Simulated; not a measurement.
# CH6GeSi: results and run times by method

CH6GeSi (SMILES [SiH2+][CH2][GeH2]) has 9 atoms, and is taken here with a charge of +1 and with spin multiplicity 2. A run at the r²SCAN-D4/def2-SVP level (94 basis functions) needed 1.6 s, on 2 threads of an Intel Xeon 6975P-C (Granite Rapids).

Neighbour distances include: Ge–C 2.10 Å, Si–C 1.85 Å, Ge–H 1.56 Å, Si–H 1.46 Å. Single points, run with an electronic-structure code. Settings: unrestricted. Hardware for each run: 2 threads of an Intel Xeon 6975P-C (Granite Rapids).

| Method | Basis | Energy (hartree) | Wall time | Notes |
| --- | --- | --- | --- | --- |
| r²SCAN-D4 | def2-SVP (94 functions) | −2407.41731 | 1.6 s | no search from other starts |
| HF | STO-3G (38 functions) | −2378.01615 | 0.18 s |  |

No cost ratio is given, since the runs differ in settings.

The r²SCAN-D4/def2-SVP run was launched with `dft run input.yaml --threads 2 --pin off --max-ram 4350MiB --events-out events.jsonl --progress --plain --runs-dir runs`.

Each time is the wall time of a single run on a host shared with other jobs, which makes it rough. The times of the program are those of a development build of December 2026. Unless noted, its times include a search for a lower state from other starts. The results hold for the settings shown, and need not be converged.
